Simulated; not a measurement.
# Si2SF at 2 levels of theory: results, times and hardware

Si2SF (SMILES F[Si](=[Si])[S-]) has 4 atoms, and is taken here with a charge of −1 and with spin multiplicity 1. A run at the r²SCAN-D4/def2-SVPD level (98 basis functions) needed 9.1 s, on 1 thread of an Intel Xeon at 2.5 GHz (Skylake/Cascade Lake). Every run below took under ten seconds.

Neighbour distances: Si–S 2.06 Å, Si–Si 2.18 Å, Si–F 1.69 Å. Single points, computed with an electronic-structure code. Each one ran with 1 thread of an Intel Xeon at 2.5 GHz (Skylake/Cascade Lake).

| Method | Basis | Energy (hartree) | HOMO–LUMO gap (eV) | Wall time | Notes |
| --- | --- | --- | --- | --- | --- |
| r²SCAN-D4 | def2-SVPD (98 functions) | −1076.61000 | 0.34 | 9.1 s | no search from other starts |
| HF | STO-3G (32 functions) | −1062.13378 | – | 2.4 s |  |

No ratio is drawn from the two times, since the runs differ in settings. A busy host probably lengthened the runs of r²SCAN-D4/def2-SVPD and HF/STO-3G.

The r²SCAN-D4/def2-SVPD run was launched with `dft run input.yaml --threads 1 --pin off --max-ram 2610MiB --events-out events.jsonl --progress --plain --runs-dir runs`.

Each time is the wall time of a single run on a host shared with other jobs, which makes it rough. The program was a development build of December 2026, and later builds may differ in speed. Unless noted, its times include a search for a lower state from other starts. Results belong to these settings; their convergence is not shown here.
